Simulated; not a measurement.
# Timings for GeSiSbH2F: PBE0, CCSD(T) and more

GeSiSbH2F has 6 atoms, and is taken here as neutral and with spin multiplicity 1. A run at the CCSD(T)/def2-SVP level (100 basis functions) needed 25 s, on 1 thread of an Arm Neoverse V1. Every run below took under a minute.

Neighbour distances include: Ge–Sb 2.42 Å, Si–Sb 3.09 Å, Ge–Si 2.51 Å, Si–F 1.65 Å. Single points, run with an electronic-structure code. Settings: core potential. Hardware for each run: 1 thread of an Arm Neoverse V1.
- PBE0 (def2-TZVPD, 211 functions; also forces): 18 s; energy −2707.42974 hartree, HOMO–LUMO gap 2.84 eV, dipole 1.05 D
- MP2 (def2-TZVPP, 199 functions; 19 frozen orbitals): 12 s; energy −2705.20660 hartree, correlation energy −0.94474 hartree
- CCSD(T) (def2-SVP, 100 functions; 19 frozen orbitals): 25 s; energy −2704.40588 hartree, correlation energy −0.65282 hartree

No ratio to PBE0/def2-TZVPD is drawn for MP2/def2-TZVPP or CCSD(T)/def2-SVP, since the runs differ in settings.

The CCSD(T)/def2-SVP run was launched with `dft run input.yaml --threads 1 --pin off --max-ram 2610MiB --events-out events.jsonl --progress --plain --runs-dir runs`.

Times are wall-clock times, each measured once on a host shared with other jobs, which makes it rough. The program was a development build of December 2026, and later builds may differ in speed. Unless noted, its times include a search for a lower state from other starts. Results belong to these settings; their convergence is not shown here.
